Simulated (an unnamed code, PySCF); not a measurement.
# How long does PBE0 take for C4H8Si?

C4H8Si (SMILES CC1=CC[SiH2]1) has 13 atoms, and is taken here as neutral and with spin multiplicity 1. An NMR calculation at the PBE0/pcSseg-1 level (132 basis functions) needed 21 s in PySCF, on 1 thread of an Arm Neoverse N1.

Neighbour distances: Si–C 1.90 to 1.93 Å, C–C 1.34 to 1.51 Å, Si–H 1.46 Å, C–H 1.08 to 1.09 Å. Single points, run with the unnamed code. Each one ran with 2 threads of an Intel Xeon at 2.7 GHz.

| Method | Basis | Energy (hartree) | Notes |
| --- | --- | --- | --- |
| r²SCAN-D4 | def2-SVP (114 functions) | −446.35448 | no search from other starts |
| HF | STO-3G (37 functions) | −439.83986 |  |

Neighbour distances: Si–C 1.90 to 1.93 Å, C–C 1.34 to 1.51 Å, Si–H 1.46 Å, C–H 1.08 to 1.09 Å. NMR calculation with field gradients, computed with PySCF 2.14.0 (with in-house routines). Settings: pcSseg-1 (132 functions); density fitting. PBE0 took 21 s on 1 thread of an Arm Neoverse N1. Result: mean C shielding 99.8 ppm, mean H shielding 28.47 ppm, HOMO–LUMO gap 7.41 eV.

The r²SCAN-D4/def2-SVP run was launched with `dft run input.yaml --threads 2 --pin off --max-ram 4350MiB --events-out events.jsonl --progress --plain --runs-dir runs`.

Each time is the wall time of a single run on a host shared with other jobs, which makes it rough. Results belong to these settings; their convergence is not shown here.
